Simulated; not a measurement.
# BF2 at 12 levels of theory: results, times and hardware

BF2 has 3 atoms, and is taken here with a charge of +1 and with spin multiplicity 5, which need not be its ground state. A run at the CCSD(T)/def2-QZVPP level (171 basis functions) took 2.9 min, on 4 threads of an Intel Xeon Platinum 8259CL (Cascade Lake). Every run below took under five minutes.

Neighbour distances: B–F 1.47 Å. Single points, computed with an electronic-structure code.

| Method | Basis | Energy (hartree) | Correlation energy (hartree) | Wall time | Hardware | Notes |
| --- | --- | --- | --- | --- | --- | --- |
| LDA | cc-pVDZ (42 functions) | −222.13765 | – | 0.42 s | 1 thread, Arm Neoverse V1 | unrestricted |
| PBE | cc-pVDZ (42 functions) | −223.48741 | – | 1.1 s | 1 thread, Arm Neoverse V1 | unrestricted |
| r²SCAN | cc-pVDZ (42 functions) | −223.61078 | – | 22 s | 1 thread, Arm Neoverse V1 | unrestricted; also forces |
| HF | cc-pVDZ (42 functions) | −222.84935 | – | 1.3 s | 1 thread, Arm Neoverse V1 | unrestricted |
| B3LYP | cc-pVDZ (42 functions) | −223.69092 | – | 4.8 s | 1 thread, Arm Neoverse V1 | unrestricted |
| BHLYP | cc-pVDZ (42 functions) | −223.62304 | – | 3.7 s | 1 thread, Arm Neoverse V1 | unrestricted |
| ωB97M-V | cc-pVDZ (42 functions) | −223.62385 | – | 27 s | 1 thread, Arm Neoverse V1 | unrestricted; also forces |
| B2PLYP | cc-pVDZ (42 functions) | −223.51976 | – | 6.0 s | 1 thread, Arm Neoverse V1 | 3 frozen orbitals; unrestricted |
| MP2 | 6-31G* (45 functions) | −223.12145 | −0.28326 | 0.24 s | 1 thread, Arm Neoverse V1 | 3 frozen orbitals; restricted open-shell; no search from other starts |
| RPA@PBE | cc-pVDZ (42 functions) | −223.39720 | −0.72456 | 2.1 s | 1 thread, Arm Neoverse V1 | 3 frozen orbitals; unrestricted |
| CCSD(T) | cc-pVDZ (42 functions) | −223.19693 | −0.34758 | 21 s | 1 thread, Arm Neoverse V1 | 3 frozen orbitals; unrestricted; also forces |
| CCSD(T) | def2-TZVPP (93 functions) | −223.41090 | −0.46725 | 24 s | 1 × NVIDIA H100 + 2 threads, AMD EPYC 7R13 (Zen 3) | 3 frozen orbitals; unrestricted |
| CCSD(T) | def2-QZVPP (171 functions) | −223.46590 | −0.51205 | 2.9 min | 4 threads, Intel Xeon Platinum 8259CL (Cascade Lake) | 3 frozen orbitals; unrestricted |
| CCSDT(Q) | cc-pVDZ (42 functions) | −223.20761 | −0.35825 | 3.3 min | 1 thread, Arm Neoverse V1 | 3 frozen orbitals; unrestricted |

No ratio to PBE/cc-pVDZ is drawn for the higher levels, because of different hardware or settings or searches for a lower state. CCSDT(Q)/cc-pVDZ lies 10.68 millihartree below CCSD(T)/cc-pVDZ. The T1 diagnostic reaches 0.064, so coupled cluster is less dependable here than usual.

The CCSD(T)/def2-QZVPP run was launched with `dft run in.yaml --threads 4 --pin off --events-out ev --progress --plain --max-ram 9574MiB`.

Times are wall-clock times, each measured once on a host shared with other jobs, which makes it rough. Other jobs may have used the GPU too. The program was a development build of December 2026, and later builds may differ in speed. Unless noted, its times include a search for a lower state from other starts. The results hold for the settings shown, and need not be converged.
